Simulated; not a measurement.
# How long does CCSD(T) take for SiNH2Br?

SiNH2Br has 5 atoms, and is taken here with a charge of +1 and with spin multiplicity 2. A run at the CCSD(T)/def2-TZVPP level (149 basis functions) finished in 64 s, on 4 threads of an Arm Neoverse V1. Every run below took under five minutes.

Neighbour distances: Si–Br 2.28 Å, Si–N 1.70 Å, N–H 1.01 Å. Single points, run with an electronic-structure code. Settings: unrestricted. Each run used 4 threads of an Arm Neoverse V1.

| Method | Basis | Energy (hartree) | Correlation energy (hartree) | Wall time | Notes |
| --- | --- | --- | --- | --- | --- |
| PBE-D4 | def2-TZVPP (149 functions) | −2918.76500 | – | 2.9 s |  |
| r²SCAN-D4 | def2-TZVPP (149 functions) | −2919.28627 | – | 6.0 s |  |
| B3LYP-D4 | def2-TZVPP (149 functions) | −2919.41022 | – | 3.3 s |  |
| PBE0-D4 | def2-TZVPP (149 functions) | −2918.87498 | – | 3.0 s |  |
| ωB97M-V | def2-TZVPP (149 functions) | −2919.17104 | – | 12 s |  |
| B2PLYP | def2-TZVPP (149 functions) | −2918.81037 | – | 6.5 s | 15 frozen orbitals |
| MP2 | def2-QZVPP (276 functions) | −2917.70311 | −0.89766 | 26 s | 15 frozen orbitals |
| CCSD(T) | def2-TZVPP (149 functions) | −2917.34793 | −0.60312 | 64 s | 15 frozen orbitals |

No ratio to PBE-D4/def2-TZVPP is drawn for the higher levels, because of different settings or searches for a lower state.

The CCSD(T)/def2-TZVPP run was launched with `dft run in.yaml --threads 4 --pin off --events-out ev --progress --plain --max-ram 10444MiB`.

Each time is the wall time of a single run on a shared host, where other jobs can slow it. The program was a development build of December 2026, and later builds may differ in speed. Unless noted, its times include a search for a lower state from other starts. Results belong to these settings; their convergence is not shown here.
